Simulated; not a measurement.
# The cost of calculations on C10H12S2W

C10H12S2W has 25 atoms, and is taken here as neutral and with spin multiplicity 1. A run at the RPA@PBE/def2-SVP level (268 basis functions) needed 21 s, on 4 threads of an Intel Xeon Platinum 8259CL (Cascade Lake), building on an earlier run. Every run below took under a minute.

Neighbour distances include: W–S 2.43 to 2.44 Å, W–C 2.27 to 2.45 Å, C–C 1.41 to 1.45 Å, S–H 1.38 Å. Single points, computed with an electronic-structure code. Settings: no search from other starts; core potential; started from an earlier run. Each run used 4 threads of an Intel Xeon Platinum 8259CL (Cascade Lake).

| Method | Basis | Energy (hartree) | Correlation energy (hartree) | HOMO–LUMO gap (eV) | Dipole (D) | Wall time | Notes |
| --- | --- | --- | --- | --- | --- | --- | --- |
| PBE-D4 | def2-SVP (268 functions) | −1250.54715 | – | 2.69 | – | 7.0 s |  |
| r²SCAN-D4 | def2-TZVP (496 functions) | −1251.78604 | – | 3.00 | 4.87 | 30 s | also forces |
| PBE0-D4 | def2-SVP (268 functions) | −1250.60155 | – | 4.62 | – | 13 s |  |
| MP2 | def2-SVP (268 functions) | −1248.61350 | −2.03604 | – | – | 15 s | 20 frozen orbitals |
| RPA@PBE | def2-SVP (268 functions) | −1249.52218 | −3.06741 | – | – | 21 s | 20 frozen orbitals |

No ratio to PBE-D4/def2-SVP is drawn for the higher levels, because of different settings or a start from an earlier run.

The RPA@PBE/def2-SVP run was launched with `dft run in.yaml --threads 4 --pin off --events-out ev --progress --plain --max-ram 6963MiB`.

Times are wall-clock times, each measured once on a host shared with other jobs, which makes it rough. The program was a development build of December 2026, and later builds may differ in speed. The results hold for the settings shown, and need not be converged.
